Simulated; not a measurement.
# Timings for SnH2OCl: r²SCAN, CCSD(T) and more

SnH2OCl (SMILES [OH][SnH+][Cl]) has 5 atoms, and is taken here with a charge of +1 and with spin multiplicity 1. A run at the CCSD(T)/def2-TZVPP level (151 basis functions) finished in 46 s, on 1 thread of an Intel Xeon Platinum 8259CL (Cascade Lake). Every run below took under a minute.

Neighbour distances: Sn–Cl 2.23 Å, Sn–O 1.91 Å, Sn–H 1.76 Å, O–H 0.97 Å. Single points, run with an electronic-structure code. Each one ran with 1 thread of an Intel Xeon Platinum 8259CL (Cascade Lake).
- r²SCAN-D4 (def2-SVP, 68 functions; no search from other starts; core potential): 1.6 s; energy −750.45155 hartree, HOMO–LUMO gap 4.35 eV
- HF (STO-3G, 43 functions): 0.79 s; energy −6492.73288 hartree

No ratio is drawn from the two times, since the runs differ in settings.

Another geometry was used too. Neighbour distances: Sn–Cl 2.26 Å, Sn–O 1.92 Å, Sn–H 1.70 Å, O–H 0.98 Å. Single point, computed with an electronic-structure code. Settings: def2-TZVPP (151 functions); core potential. CCSD(T) (10 frozen orbitals) took 46 s on 1 thread of an Intel Xeon Platinum 8259CL (Cascade Lake). Result: energy −749.45684 hartree, correlation energy −0.77094 hartree.

The CCSD(T)/def2-TZVPP run was launched with `dft run input.yaml --threads 1 --pin off --max-ram 2610MiB --events-out events.jsonl --progress --plain --runs-dir runs`.

Times are wall-clock times, each measured once on a shared host, where other jobs can slow it. The times of the program are those of a development build of December 2026. Unless noted, its times include a search for a lower state from other starts. The results hold for the settings shown, and need not be converged.
